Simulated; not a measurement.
# The cost of calculations on Si2H4F

Si2H4F (SMILES F[SiH-][SiH3]) has 7 atoms, and is taken here with a charge of −1 and with spin multiplicity 1. A run at the CCSD(T)/def2-TZVPPD level (204 basis functions) took 73 s, on 2 threads of an Arm Neoverse V1. Every run below took under five minutes.

Neighbour distances: Si–Si 2.40 Å, Si–F 1.69 Å, Si–H 1.51 to 1.55 Å. Single points, run with an electronic-structure code. Settings: def2-TZVPPD (204 functions). Each run used 2 threads of an Arm Neoverse V1.

| Method | Energy (hartree) | Correlation energy (hartree) | HOMO–LUMO gap (eV) | Wall time | Notes |
| --- | --- | --- | --- | --- | --- |
| PBE-D4 | −680.96766 | – | – | 3.2 s |  |
| r²SCAN-D4 | −681.26409 | – | – | 6.5 s |  |
| B3LYP-D4 | −681.42119 | – | – | 5.5 s |  |
| PBE0-D4 | −681.02171 | – | 4.36 | 4.7 s |  |
| ωB97M-V | −681.28230 | – | – | 14 s |  |
| CCSD(T) | −680.31535 | −0.58006 | – | 73 s | 11 frozen orbitals |

On like hardware and at like settings, r²SCAN-D4 took about 2.1 times as long as PBE-D4, ωB97M-V about 4.4 times and CCSD(T) about 23 times.

The CCSD(T) run was launched with `dft run in.yaml --threads 2 --pin off --events-out ev --progress --plain --max-ram 4352MiB`.

Each time is the wall time of a single run on a host shared with other jobs, which makes it rough. The times of the program are those of a development build of December 2026. Unless noted, its times include a search for a lower state from other starts. Results belong to these settings; their convergence is not shown here.
